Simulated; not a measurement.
# The cost of calculations on C6H11N

C6H11N (SMILES C=CC1CC(N)C1) has 18 atoms, and is taken here as neutral and with spin multiplicity 1. A run at the CCSD(T)/def2-SVP level (153 basis functions) finished in 73 s, on 2 threads of an Arm Neoverse V2. Every run below took under five minutes.

Neighbour distances: C–N 1.44 Å, C–C 1.34 to 1.56 Å, N–H 1.02 Å, C–H 1.09 to 1.10 Å. Single points, run with an electronic-structure code. Each run used 2 threads of an Arm Neoverse V2.
- MP2 (def2-TZVPP, 371 functions; 7 frozen orbitals): 16 s; energy −289.33028 hartree, correlation energy −1.21693 hartree
- CCSD(T) (def2-SVP, 153 functions; 7 frozen orbitals): 73 s; energy −288.90324 hartree, correlation energy −1.10780 hartree

No ratio is drawn from the two times, since the runs differ in settings.

Another geometry was used too. Neighbour distances: C–N 1.45 Å, C–C 1.32 to 1.55 Å, N–H 1.01 Å, C–H 1.08 to 1.10 Å. Single point, computed with an electronic-structure code. Settings: def2-SVP (153 functions); no search from other starts. r²SCAN-D4 took 3.3 s on 2 threads of an Arm Neoverse V2. Result: energy −289.56100 hartree, HOMO–LUMO gap 5.19 eV.

The CCSD(T)/def2-SVP run was launched with `dft run input.yaml --threads 2 --pin off --max-ram 5220MiB --events-out events.jsonl --progress --plain --runs-dir runs`.

Each time is the wall time of a single run on a host shared with other jobs, which makes it rough. The times of the program are those of a development build of December 2026. Unless noted, its times include a search for a lower state from other starts. Results belong to these settings; their convergence is not shown here.
